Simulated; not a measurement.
# The cost of calculations on Si2PH5F

Si2PH5F (SMILES F[SiH2][SiH2][PH]) has 9 atoms, and is taken here as neutral and with spin multiplicity 2. A run at the r²SCAN-D4/def2-SVP level (93 basis functions) needed 2.4 s, on 2 threads of an Intel Xeon 6975P-C (Granite Rapids). Every run below took under ten seconds.

Neighbour distances include: Si–P 2.24 Å, Si–Si 2.31 Å, Si–F 1.61 Å, P–H 1.39 Å. Single points, run with an electronic-structure code. Settings: unrestricted. Hardware for each run: 2 threads of an Intel Xeon 6975P-C (Granite Rapids).
- r²SCAN-D4 (def2-SVP, 93 functions; no search from other starts): 2.4 s; energy −1022.70514 hartree
- HF (STO-3G, 37 functions): 0.20 s; energy −1009.07561 hartree

No cost ratio is given, since the runs differ in settings.

The r²SCAN-D4/def2-SVP run was launched with `dft run input.yaml --threads 2 --pin off --max-ram 4350MiB --events-out events.jsonl --progress --plain --runs-dir runs`.

Each time is the wall time of a single run on a shared host, where other jobs can slow it. The times of the program are those of a development build of December 2026. Unless noted, its times include a search for a lower state from other starts. The results hold for the settings shown, and need not be converged.
